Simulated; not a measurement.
How long does CCSD(T) take for C2H9NOSi3?

C2H9NOSi3 (SMILES N[SiH](C#C[SiH3])O[SiH3]) has 16 atoms, and is taken here as neutral and with spin multiplicity 1. A run at the CCSD(T)/def2-SVP level (155 basis functions) finished in 37 s, on 4 threads of an Arm Neoverse V1. Every run below took under a minute.

Neighbour distances include: Si–O 1.66 Å, Si–N 1.71 Å, Si–C 1.84 Å, C–C 1.23 Å. Single points, computed with an electronic-structure code. Each run used 4 threads of an Arm Neoverse V1.

Method   Basis                       Energy (hartree)  Correlation energy (hartree)  Wall time  Notes
MP2      def2-TZVPP (376 functions)  −1078.42092       −1.11098                      14 s       19 frozen orbitals
CCSD(T)  def2-SVP (155 functions)    −1077.72852       −0.99093                      37 s       19 frozen orbitals

No cost ratio is given, since the runs differ in settings.

Another geometry was used too. Neighbour distances include: Si–O 1.61 to 1.63 Å, Si–N 1.72 Å, Si–C 1.85 to 1.86 Å, C–C 1.21 Å. Single point, computed with an electronic-structure code. Settings: def2-SVP (155 functions); no search from other starts. r²SCAN-D4 took 2.6 s on 4 threads of an Arm Neoverse V1. Result: energy −1079.50127 hartree.

The CCSD(T)/def2-SVP run was launched with:
    dft run input.yaml --threads 4 --pin off --max-ram 7830MiB --events-out events.jsonl --progress --plain --runs-dir runs

Each time is the wall time of a single run on a host shared with other jobs, which makes it rough. The program was a development build of December 2026, and later builds may differ in speed. Unless noted, its times include a search for a lower state from other starts. The results hold for the settings shown, and need not be converged.
